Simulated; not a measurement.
# How long does CCSD(T) take for C3H2OSi?

C3H2OSi has 7 atoms, and is taken here as neutral and with spin multiplicity 1. A run at the CCSD(T)/def2-TZVPP level (194 basis functions) took 67 s, on 2 threads of an Arm Neoverse V2. Every run below took under five minutes.

Neighbour distances include: Si–O 1.76 Å, Si–C 1.88 Å, C–O 1.30 Å, C–C 1.36 to 1.45 Å. Single points, run with an electronic-structure code. Settings: def2-TZVPP (194 functions). Each one ran with 2 threads of an Arm Neoverse V2.

| Method | Energy (hartree) | Correlation energy (hartree) | HOMO–LUMO gap (eV) | Wall time | Notes |
| --- | --- | --- | --- | --- | --- |
| PBE-D4 | −479.82800 | – | – | 2.5 s |  |
| r²SCAN-D4 | −480.05620 | – | – | 4.9 s |  |
| B3LYP-D4 | −480.22039 | – | – | 2.6 s |  |
| PBE0-D4 | −479.84852 | – | 2.69 | 3.0 s |  |
| ωB97M-V | −480.11319 | – | – | 9.5 s |  |
| CCSD(T) | −479.35666 | −0.83788 | – | 67 s | 9 frozen orbitals |

On like hardware and at like settings, r²SCAN-D4 took about 1.9 times as long as PBE-D4, ωB97M-V about 3.8 times and CCSD(T) about 27 times.

The CCSD(T) run was launched with `dft run in.yaml --threads 2 --pin off --events-out ev --progress --plain --max-ram 4352MiB`.

Each time is the wall time of a single run on a shared host, where other jobs can slow it. The program was a development build of December 2026, and later builds may differ in speed. Unless noted, its times include a search for a lower state from other starts. Results belong to these settings; their convergence is not shown here.
